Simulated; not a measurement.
# What PBE and r²SCAN cost for Hf2H

The system is a crystal of composition Hf2H. A run at the r²SCAN level (3 atoms, 12×12×8 k mesh) took 30 s, on 1 thread of an Intel Xeon at 2.7 GHz. Every run below took under five minutes.

Cell: 3 atoms, space group P-4m2, edges of 3.209, 3.209 and 4.728 Å, angles of 90°, 16.23 Å³ per atom. Single points with forces and stress, computed with an electronic-structure code. Settings: a 12×12×8 k mesh; no spin polarisation. Each one ran with 1 thread of an Intel Xeon at 2.7 GHz.

| Method | Basis | Gap (eV) | Pressure (GPa) | Largest force (eV/Å) | Wall time | Notes |
| --- | --- | --- | --- | --- | --- | --- |
| PBE | PAW, 420 eV | none | 0.0 | 0.000 | 72 s | also bands on a path, DOS, Bader charges and populations |
| r²SCAN | PAW, 500 eV | none | −1.0 | 0.056 | 30 s |  |

No cost ratio is given, since the runs differ in settings.

The r²SCAN run was launched with `dft run input.yaml --threads 1 --pin off --max-ram 2560MiB --backend cpu --events-out ev --progress --plain --runs-dir out`.

Times are wall-clock times, each measured once on a host shared with other jobs, which makes it rough. The times of the program are those of a development build of December 2026. Results belong to these settings; their convergence is not shown here.
